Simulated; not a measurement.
# What PBEsol and HSE06 cost for CdZn3O4

The system is a crystal of composition CdZn3O4. A run at the HSE06 level (8 atoms, 6×4×6 k mesh) took 4.0 min, on 8 threads of an Intel Xeon Platinum 8488C (Sapphire Rapids).

Cell: 8 atoms, space group Cm, edges of 3.301, 5.754 and 6.339 Å, angles of 117.4°, 105.1° and 90°, 12.77 Å³ per atom. Single points with forces and stress, computed with an electronic-structure code. Settings: plane waves to 420 eV with PAW (an earlier set); a 6×4×6 k mesh; no spin polarisation.
- PBEsol: 18 s on 4 threads of an Intel Xeon at 2.6 GHz (Ice Lake); gap 0.27 eV, pressure 0.0 GPa, largest force 0.001 eV/Å
- HSE06 (also bands on a path and fields on a grid): 4.0 min on 8 threads of an Intel Xeon Platinum 8488C (Sapphire Rapids); gap 1.94 eV, pressure 1.8 GPa, largest force 0.170 eV/Å

No cost ratio is given, since the runs differ in hardware and settings. From PBEsol to HSE06 the gap goes from 0.27 to 1.94 eV.

The HSE06 run was launched with `dft run input.yaml --threads 8 --pin off --max-ram 22528MiB --backend cpu --events-out ev --progress --plain --runs-dir out`.

Each time is the wall time of a single run on a shared host, where other jobs can slow it. The times of the program are those of a development build of December 2026. Gaps are read on the k mesh, which can miss the band edges. The results hold for the settings shown, and need not be converged.
